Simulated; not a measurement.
# What PBE and HSE06 cost for Si47HO96

The system is a supercell of composition Si47HO96 with a charge of −3 per cell. A run at the HSE06 level (144 atoms, 1×1×1 k mesh) needed 3.2 min, on 8 threads of an Intel Xeon 6975P-C (Granite Rapids), building on an earlier run.

Cell: 144 atoms, edges of 11.362, 14.372 and 14.189 Å, angles of 90°, 90° and 108.4°, 15.27 Å³ per atom. Single points with forces, run with an electronic-structure code. Settings: a 1×1×1 k mesh; no spin polarisation. Each run used 8 threads of an Intel Xeon 6975P-C (Granite Rapids).

| Method | Basis | Gap (eV) | Largest force (eV/Å) | Wall time | Notes |
| --- | --- | --- | --- | --- | --- |
| PBE | PAW (an earlier set), 420 eV | 3.74 | 0.014 | 7.0 s | started from an earlier run |
| r²SCAN | PAW (an earlier set), 500 eV | 4.25 | 0.656 | 22 s |  |
| HSE06 | PAW (an earlier set), 420 eV | 5.35 | 0.846 | 3.2 min | started from an earlier run; also populations and analysis of states |

No ratio to PBE is drawn for r²SCAN or HSE06, since the runs differ in settings. From PBE to HSE06 the gap goes from 3.74 to 5.35 eV.

The HSE06 run was launched with `dft run input.yaml --threads 8 --pin off --max-ram 19783MiB --backend cpu --events-out ev --progress --plain --runs-dir out`.

Times are wall-clock times, each measured once on a shared host, where other jobs can slow it. The times of the program are those of a development build of December 2026. Gaps lie between the cell's highest filled and lowest empty level on the k mesh. The results hold for the settings shown, and need not be converged.
